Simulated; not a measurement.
# Timings for GaSi11N16: PBE, HSE06 and more

The system is a supercell of composition GaSi11N16 with a charge of +1 per cell. A run at the HSE06 level (28 atoms, 1×1×1 shifted k mesh) finished in 17 s, on 8 threads of an Arm Neoverse V2, building on an earlier run. Every run below took under a minute.

Cell: 28 atoms, edges of 7.663, 7.663 and 5.852 Å, angles of 90°, 90° and 120°, 10.63 Å³ per atom. Single points with forces, computed with an electronic-structure code. Settings: a 1×1×1 shifted k mesh; no spin polarisation. Each run used 8 threads of an Arm Neoverse V2.

| Method | Basis | Gap (eV) | Largest force (eV/Å) | Wall time | Notes |
| --- | --- | --- | --- | --- | --- |
| PBE | PAW (an earlier set), 550 eV | 0.19 | 0.008 | 2.7 s |  |
| r²SCAN | PAW (an earlier set), 500 eV | 0.20 | 0.094 | 3.7 s |  |
| HSE06 | PAW (an earlier set), 420 eV | 0.65 | 0.153 | 17 s | started from an earlier run; also populations and analysis of states |

No ratio to PBE is drawn for r²SCAN or HSE06, since the runs differ in settings. At one k point in this cell, the results of HSE06 may be off.

The HSE06 run was launched with `dft run input.yaml --threads 8 --pin off --max-ram 19783MiB --backend cpu --events-out ev --progress --plain --runs-dir out`.

Times are wall-clock times, each measured once on a host shared with other jobs, which makes it rough. The times of the program are those of a development build of December 2026. Gaps lie between the cell's highest filled and lowest empty level on the k mesh. The 1×1×1 mesh is coarse, and a denser one would cost more. Results belong to these settings; their convergence is not shown here.
